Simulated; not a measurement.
# What r²SCAN and PBE0 cost for C2GeN

C2GeN (SMILES N#C[C]#[Ge]) has 4 atoms, and is taken here as neutral and with spin multiplicity 2. A run at the PBE0/def2-TZVPD level (165 basis functions) needed 13 s, on 2 threads of an Arm Neoverse V1.

Neighbour distances: Ge–C 1.80 Å, C–N 1.17 Å, C–C 1.33 Å. Single points, computed with an electronic-structure code. Settings: unrestricted. Hardware for each run: 1 thread of an AMD EPYC (Zen 3).

| Method | Basis | Energy (hartree) | Wall time | Notes |
| --- | --- | --- | --- | --- |
| r²SCAN-D4 | def2-SVP (74 functions) | −2207.40504 | 71 s | no search from other starts |
| HF | STO-3G (33 functions) | −2180.18936 | 32 s |  |

No ratio is drawn from the two times, since the runs differ in settings. ⟨S²⟩ of the unrestricted determinant reaches 1.84, against 0.75 for a pure spin state.

Another geometry was used too. Neighbour distances: Ge–C 1.72 Å, C–N 1.18 Å, C–C 1.36 Å. Single point, run with an electronic-structure code. Settings: def2-TZVPD (165 functions); unrestricted. PBE0 took 13 s on 2 threads of an Arm Neoverse V1. Result: energy −2207.47079 hartree.

The PBE0/def2-TZVPD run was launched with `dft run input.yaml --threads 2 --pin off --max-ram 4350MiB --events-out events.jsonl --progress --plain --runs-dir runs`.

Each time is the wall time of a single run on a shared host, where other jobs can slow it. The times of the program are those of a development build of December 2026. Unless noted, its times include a search for a lower state from other starts. The results hold for the settings shown, and need not be converged.
